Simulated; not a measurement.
Timings for CH6OSiTe: r²SCAN, CCSD(T) and more

CH6OSiTe (SMILES C[SiH](O)[TeH]) has 10 atoms, and is taken here as neutral and with spin multiplicity 1. A run at the CCSD(T)/def2-SVP level (102 basis functions) needed 19 s, on 2 threads of an Intel Xeon at 2.5 GHz (Skylake/Cascade Lake).

Neighbour distances include: Si–Te 2.54 Å, Si–O 1.68 Å, Si–C 1.88 Å, Te–H 1.68 Å. Single points, run with an electronic-structure code. Settings: core potential. Hardware for each run: 2 threads of an Intel Xeon at 2.5 GHz (Skylake/Cascade Lake).

Method   Basis                       Energy (hartree)  Correlation energy (hartree)  HOMO–LUMO gap (eV)  Dipole (D)  Wall time  Notes
PBE0     def2-TZVPD (233 functions)  −674.35182        –                             5.80                1.47        17 s       also forces
MP2      def2-TZVPP (238 functions)  −673.31244        −1.01369                      –                   –           15 s       11 frozen orbitals
CCSD(T)  def2-SVP (102 functions)    −672.65386        −0.61656                      –                   –           19 s       11 frozen orbitals

No ratio to PBE0/def2-TZVPD is drawn for MP2/def2-TZVPP or CCSD(T)/def2-SVP, since the runs differ in settings.

Another geometry was used too. Neighbour distances include: Si–Te 2.50 Å, Si–O 1.63 Å, Si–C 1.90 Å, Te–H 1.65 Å. Single point, computed with an electronic-structure code. Settings: def2-SVP (102 functions); no search from other starts; core potential. r²SCAN-D4 took 3.3 s on 2 threads of an Intel Xeon at 2.5 GHz (Skylake/Cascade Lake). Result: energy −674.34923 hartree.

The CCSD(T)/def2-SVP run was launched with:
    dft run input.yaml --threads 2 --pin off --max-ram 4350MiB --events-out events.jsonl --progress --plain --runs-dir runs

Times are wall-clock times, each measured once on a host shared with other jobs, which makes it rough. The program was a development build of December 2026, and later builds may differ in speed. Unless noted, its times include a search for a lower state from other starts. Results belong to these settings; their convergence is not shown here.
